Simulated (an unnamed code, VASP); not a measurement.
# CuTlS2 at 5 levels of theory: results, times and hardware

The system is a crystal of composition CuTlS2. A run at the HSE06 level (4 atoms, 6×6×4 k mesh) finished in 3.5 min in the unnamed code, on 2 threads of an Arm Neoverse V1.

Cell: 4 atoms, space group P3m1, edges of 3.933, 3.933 and 6.647 Å, angles of 90°, 90° and 120°, 22.26 Å³ per atom. Single points with forces and stress, computed with the unnamed code. Settings: no spin polarisation. Each one ran with 2 threads of an Arm Neoverse V1.

| Method | Basis | k mesh | Gap (eV) | Pressure (GPa) | Largest force (eV/Å) | Wall time | Notes |
| --- | --- | --- | --- | --- | --- | --- | --- |
| PBE | PAW, 420 eV | 12×12×4 | none | 1.9 | 0.106 | 16 s | also bands on a path and fields on a grid |
| r²SCAN | PAW, 500 eV | 6×6×4 | none | 0.0 | 0.001 | 8.0 s |  |
| HSE06 | PAW, 420 eV | 6×6×4 | none | −0.2 | 0.643 | 3.5 min | also bands on a path |
| PBE0 | PAW, 420 eV | 6×6×4 | none | −0.4 | 0.693 | 2.4 min | also fields on a grid |

No ratio to PBE is drawn for r²SCAN, HSE06 or PBE0, since the runs differ in settings.

The cell is the same as above. Single points with forces and stress, computed with VASP 6.6.1. Settings: a 6×6×4 k mesh; no spin polarisation.

| Method | Basis | Gap (eV) | Pressure (GPa) | Largest force (eV/Å) |
| --- | --- | --- | --- | --- |
| PBE | PAW (Cu, S, Tl_d), 600 eV | none | 2.0 | 0.111 |
| r²SCAN | PAW (Cu, S, Tl_d), 660 eV | none | 0.0 | 0.025 |
| HSE06 | PAW (Cu, S, Tl_d), 520 eV | none | −0.4 | 0.655 |

The starting cell is the same as above. Relaxation of cell and atoms, computed with the unnamed code. Settings: plane waves to 420 eV with PAW; a 6×6×2 k mesh; no spin polarisation. HSE06 took 4.4 min on 2 threads of an Arm Neoverse V1. Result: relaxed volume 22.43 Å³/atom, no gap.

Starting cell: 4 atoms, space group P3m1, edges of 3.984, 3.984 and 6.688 Å, angles of 90°, 90° and 120°, 22.99 Å³ per atom. Relaxations of cell and atoms, run with the unnamed code. Settings: a 6×6×4 k mesh; no spin polarisation. Hardware for each run: 2 threads of an Arm Neoverse V1.

| Method | Basis | Relaxed volume (Å³/atom) | Gap (eV) | Wall time |
| --- | --- | --- | --- | --- |
| PBEsol | PAW, 420 eV | 21.65 | none | 16 s |
| r²SCAN | PAW, 500 eV | 22.26 | none | 45 s |

No cost ratio is given, since the runs differ in settings.

The HSE06 (unnamed code, single point) run was launched with `dft run input.yaml --threads 2 --pin off --max-ram 2211MiB --backend cpu --events-out ev --progress --plain --runs-dir out`.

Times are wall-clock times, each measured once on a host shared with other jobs, which makes it rough. The unnamed code was a development build of December 2026, and later builds may differ in speed. The 6×6×2 mesh is coarse, and a denser one would cost more. Results belong to these settings; their convergence is not shown here.
